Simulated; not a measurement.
# How long does CCSD(T) take for C5H12OS?

C5H12OS (SMILES CSC(C)CCO) has 19 atoms, and is taken here as neutral and with spin multiplicity 1. A run at the CCSD(T)/def2-SVP level (162 basis functions) needed 57 s, on 4 threads of an Arm Neoverse V1.

Neighbour distances include: C–S 1.83 to 1.86 Å, C–O 1.41 Å, C–C 1.53 to 1.54 Å, O–H 0.97 Å. Single points, computed with an electronic-structure code. Hardware for each run: 4 threads of an Arm Neoverse V1.

| Method | Basis | Energy (hartree) | Correlation energy (hartree) | Wall time | Notes |
| --- | --- | --- | --- | --- | --- |
| MP2 | def2-TZVPP (396 functions) | −670.12889 | −1.30296 | 14 s | 11 frozen orbitals |
| CCSD(T) | def2-SVP (162 functions) | −669.54391 | −1.16186 | 57 s | 11 frozen orbitals |

No ratio is drawn from the two times, since the runs differ in settings.

Another geometry was used too. Neighbour distances include: C–S 1.82 to 1.84 Å, C–O 1.40 Å, C–C 1.52 to 1.53 Å, O–H 0.97 Å. Single point, computed with an electronic-structure code. Settings: def2-SVP (162 functions); no search from other starts. r²SCAN-D4 took 2.8 s on 4 threads of an Arm Neoverse V1. Result: energy −670.65308 hartree.

The CCSD(T)/def2-SVP run was launched with `dft run input.yaml --threads 4 --pin off --max-ram 7830MiB --events-out events.jsonl --progress --plain --runs-dir runs`.

Times are wall-clock times, each measured once on a host shared with other jobs, which makes it rough. The times of the program are those of a development build of December 2026. Unless noted, its times include a search for a lower state from other starts. Results belong to these settings; their convergence is not shown here.
